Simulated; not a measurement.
# How long does CCSD(T) take for CH4FO2Sn?

CH4FO2Sn (SMILES C[O][Sn]([OH])[F]) has 9 atoms, and is taken here as neutral and with spin multiplicity 2. A run at the CCSD(T)/def2-TZVPP level (230 basis functions) needed 11 s, on one NVIDIA H100 GPU and 2 threads of an AMD EPYC 7R13 (Zen 3). Every run below took under a minute.

Neighbour distances include: Sn–F 1.93 Å, Sn–O 1.97 Å, C–O 1.41 Å, O–H 0.96 Å. Single points, run with an electronic-structure code. Settings: unrestricted; core potential.

| Method | Basis | Energy (hartree) | Correlation energy (hartree) | Dipole (D) | Wall time | Hardware | Notes |
| --- | --- | --- | --- | --- | --- | --- | --- |
| PBE-D4 | def2-TZVPP (230 functions) | −504.97252 | – | 2.34 | 6.0 s | 2 threads, AMD EPYC 7R13 (Zen 3) | also forces |
| r²SCAN-D4 | def2-TZVPP (230 functions) | −505.21799 | – | 2.42 | 10 s | 2 threads, AMD EPYC 7R13 (Zen 3) | also forces |
| B3LYP-D4 | def2-TZVPP (230 functions) | −505.35681 | – | 2.54 | 9.5 s | 2 threads, AMD EPYC 7R13 (Zen 3) | also forces |
| PBE0-D4 | def2-TZVPP (230 functions) | −504.97289 | – | – | 8.5 s | 2 threads, AMD EPYC 7R13 (Zen 3) |  |
| ωB97M-V | def2-TZVPP (230 functions) | −505.12900 | – | 2.57 | 24 s | 2 threads, AMD EPYC 7R13 (Zen 3) | also forces |
| B2PLYP | def2-TZVPP (230 functions) | −504.87649 | – | – | 13 s | 2 threads, AMD EPYC 7R13 (Zen 3) | 8 frozen orbitals |
| MP2 | def2-QZVPP (430 functions) | −504.38990 | −1.49783 | – | 4.9 s | 1 × NVIDIA H100 + 2 threads, AMD EPYC 7R13 (Zen 3) | 8 frozen orbitals |
| CCSD(T) | def2-TZVPP (230 functions) | −504.13204 | −1.25780 | – | 11 s | 1 × NVIDIA H100 + 2 threads, AMD EPYC 7R13 (Zen 3) | 8 frozen orbitals |

No ratio to PBE-D4/def2-TZVPP is drawn for the higher levels, because of different hardware or settings or searches for a lower state.

Neighbour distances at the start include: Sn–F 2.15 Å, Sn–O 2.09 to 2.29 Å, C–O 1.36 Å, O–H 0.96 Å. Geometry optimisation, run with an electronic-structure code. Settings: def2-TZVP (198 functions); unrestricted; core potential. PBE0-D4 took 39 s on one NVIDIA H100 GPU and 2 threads of an AMD EPYC 7R13 (Zen 3). Result: energy −504.97024 hartree, dipole 2.51 D.

The CCSD(T)/def2-TZVPP run was launched with `dft run in.yaml --threads 2 --pin off --events-out ev --progress --plain --max-ram 32768MiB --backend cuda --devices 0, --max-vram 18GiB`.

Each time is the wall time of a single run on a host shared with other jobs, which makes it rough. Other jobs may have used the GPU too. The program was a development build of December 2026, and later builds may differ in speed. Unless noted, its times include a search for a lower state from other starts. The results hold for the settings shown, and need not be converged.
